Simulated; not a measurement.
# C3H3F2Li: results and run times by method

C3H3F2Li has 9 atoms, and is taken here as neutral and with spin multiplicity 1. A run at the r²SCAN-D4/def2-SVP level (94 basis functions) needed 1.8 s, on 2 threads of an Arm Neoverse V1. Every run below took under ten seconds.

Neighbour distances: C–F 1.34 Å, C–C 1.29 to 1.53 Å, Li–F 1.54 to 1.94 Å, C–H 1.06 to 1.09 Å. Single points, run with an electronic-structure code. Each run used 2 threads of an Arm Neoverse V1.
- r²SCAN-D4 (def2-SVP, 94 functions; no search from other starts): 1.8 s; energy −322.86900 hartree
- HF (STO-3G, 33 functions): 0.22 s; energy −317.26437 hartree

No cost ratio is given, since the runs differ in settings.

The r²SCAN-D4/def2-SVP run was launched with `dft run input.yaml --threads 2 --pin off --max-ram 4350MiB --events-out events.jsonl --progress --plain --runs-dir runs`.

Each time is the wall time of a single run on a host shared with other jobs, which makes it rough. The program was a development build of December 2026, and later builds may differ in speed. Unless noted, its times include a search for a lower state from other starts. The results hold for the settings shown, and need not be converged.
